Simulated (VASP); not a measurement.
# The cost of calculations on Na2IrBr

The system is a periodic cell of composition Na2IrBr. A run at the r²SCAN level (8 atoms, 5×3×3 k mesh) needed 5.3 min in VASP, with 1 MPI rank on an AMD EPYC 9R45 (Zen 5). Every run below took under ten minutes.

Cell: 8 atoms, edges of 4.095, 6.981 and 7.088 Å, angles of 109.7°, 90° and 90°, 23.84 Å³ per atom. Single points with forces and stress, run with VASP 6.6.1. Settings: plane waves to 520 eV with PAW (Br, Ir, Na_pv); a 5×3×3 k mesh; no spin polarisation. Each one ran with 1 MPI rank on an AMD EPYC 9R45 (Zen 5).
- LDA: 76 s; no gap, pressure −2.0 GPa, largest force 0.036 eV/Å
- r²SCAN: 5.3 min; no gap, pressure 0.4 GPa, largest force 0.085 eV/Å

No cost ratio is given, since the runs differ in settings. The time of r²SCAN includes a first step with PBE, which took 55 s.

Each step of the r²SCAN run was launched with `mpirun -np 1 vasp_std > vasp.out`.

Each time is the wall time of a single run on a shared host, where other jobs can slow it. The results hold for the settings shown, and need not be converged.
